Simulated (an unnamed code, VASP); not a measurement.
# Timings for K10Br10: HSE06 and more

The system is a slab of composition K10Br10. A run at the HSE06 level (20 atoms, 4×4×1 k mesh) took 32 s in the unnamed code, on one NVIDIA GB300 GPU and 8 threads of an Arm Neoverse V2.

Cell: 20 atoms, edges of 4.632, 4.632 and 42.475 Å, angles of 90°. Single points with forces, populations and analysis of states, computed with the unnamed code. Settings: a 4×4×1 k mesh; no spin polarisation. Each run used one NVIDIA GB300 GPU and 8 threads of an Arm Neoverse V2.

| Method | Basis | Gap (eV) | Largest force (eV/Å) | Wall time |
| --- | --- | --- | --- | --- |
| r²SCAN | PAW, 500 eV | 5.15 | 0.037 | 4.1 s |
| HSE06 | PAW, 420 eV | 5.61 | 0.058 | 32 s |

No cost ratio is given, since the runs differ in settings.

Another structure of this composition: 20 atoms, edges of 4.667, 4.667 and 44.700 Å, angles of 90°. Single point with forces and stress, computed with VASP 6.6.1. Settings: plane waves to 400 eV with PAW (Br, K_sv); a 7×7×1 k mesh; no spin polarisation; PBE. Result: gap 4.41 eV, largest force 0.106 eV/Å.

The HSE06 run was launched with `dft run in.yaml --threads 8 --pin off --max-ram 118750MiB --runs-dir r --events-out ev --progress --plain --backend cuda --devices 0,`.

Each time is the wall time of a single run on a shared host, where other jobs can slow it. Other jobs may have used the GPU too. The times of the unnamed code are those of a development build of December 2026. Gaps lie between the cell's highest filled and lowest empty level on the k mesh. Results belong to these settings; their convergence is not shown here.
